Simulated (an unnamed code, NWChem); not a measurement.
# What BLYP and CCSD(T) cost for CH7GaOSi

CH7GaOSi (SMILES C[SiH](O)[GaH2]) has 11 atoms, and is taken here as neutral and with spin multiplicity 1. A run at the CCSD(T)/def2-TZVPP level (250 basis functions) needed 12 min in the unnamed code, on 2 threads of an Arm Neoverse V1.

Neighbour distances include: Ga–Si 2.42 Å, Si–O 1.66 Å, Si–C 1.87 Å, Ga–H 1.58 Å. Single points, run with the unnamed code. Hardware for each run: 2 threads of an Arm Neoverse V1.

| Method | Basis | Energy (hartree) | Correlation energy (hartree) | HOMO–LUMO gap (eV) | Dipole (D) | Wall time | Notes |
| --- | --- | --- | --- | --- | --- | --- | --- |
| BLYP-D4 | def2-TZVPP (250 functions) | −2332.02140 | – | 3.23 | – | 4.0 s |  |
| revPBE-D4 | def2-TZVPP (250 functions) | −2331.76441 | – | 3.36 | – | 3.7 s |  |
| B97M-V | def2-TZVPP (250 functions) | −2331.52222 | – | 3.64 | – | 20 s |  |
| r²SCAN-D4 | def2-TZVPP (250 functions) | −2331.88371 | – | 3.76 | 1.93 | 9.5 s | also forces |
| BHLYP-D4 | def2-TZVPP (250 functions) | −2331.90533 | – | 6.96 | – | 7.0 s |  |
| HSE06-D4 | def2-TZVPP (250 functions) | −2331.46679 | – | 4.42 | – | 7.0 s |  |
| PBE0-D4 | def2-TZVPP (250 functions) | −2331.48089 | – | 5.18 | – | 6.5 s |  |
| PBE-QIDH | def2-TZVPP (250 functions) | −2331.03773 | – | – | – | 12 s | 16 frozen orbitals |
| MP2 | def2-QZVPP (483 functions) | −2330.20658 | −1.06289 | – | – | 50 s | 16 frozen orbitals |
| RPA@PBE | def2-TZVPP (250 functions) | −2330.30688 | −1.28525 | – | – | 12 s | 16 frozen orbitals |
| CCSD(T) | def2-TZVPP (250 functions) | −2329.92964 | −0.84133 | – | – | 12 min | 16 frozen orbitals |

With matching settings and hardware, PBE-QIDH/def2-TZVPP took about 3.0 times as long as BLYP-D4/def2-TZVPP, RPA@PBE/def2-TZVPP about 3.0 times and CCSD(T)/def2-TZVPP about 180 times. No ratio to BLYP-D4/def2-TZVPP is drawn for r²SCAN-D4/def2-TZVPP or MP2/def2-QZVPP, since the runs differ in settings.

Neighbour distances include: Ga–Si 2.42 Å, Si–O 1.66 Å, Si–C 1.87 Å, Ga–H 1.58 Å. Single points, run with NWChem 7.3.0. Each one ran with 1 thread of an AMD EPYC 9R45 (Zen 5).

| Method | Basis | Energy (hartree) | Correlation energy (hartree) | HOMO–LUMO gap (eV) | Dipole (D) | Notes |
| --- | --- | --- | --- | --- | --- | --- |
| B3LYP | def2-SVPD (161 functions) | −2331.57706 | – | 4.77 | 1.91 | also forces |
| CCSD | 3-21G (67 functions) | −2317.75645 | −0.33831 | – | – | 16 frozen orbitals |

The CCSD(T)/def2-TZVPP run was launched with `dft run in.yaml --threads 2 --pin off --events-out ev --progress --plain --max-ram 4352MiB`.

Each time is the wall time of a single run on a host shared with other jobs, which makes it rough. The unnamed code was a development build of December 2026, and later builds may differ in speed. Unless noted, its times include a search for a lower state from other starts. Results belong to these settings; their convergence is not shown here.
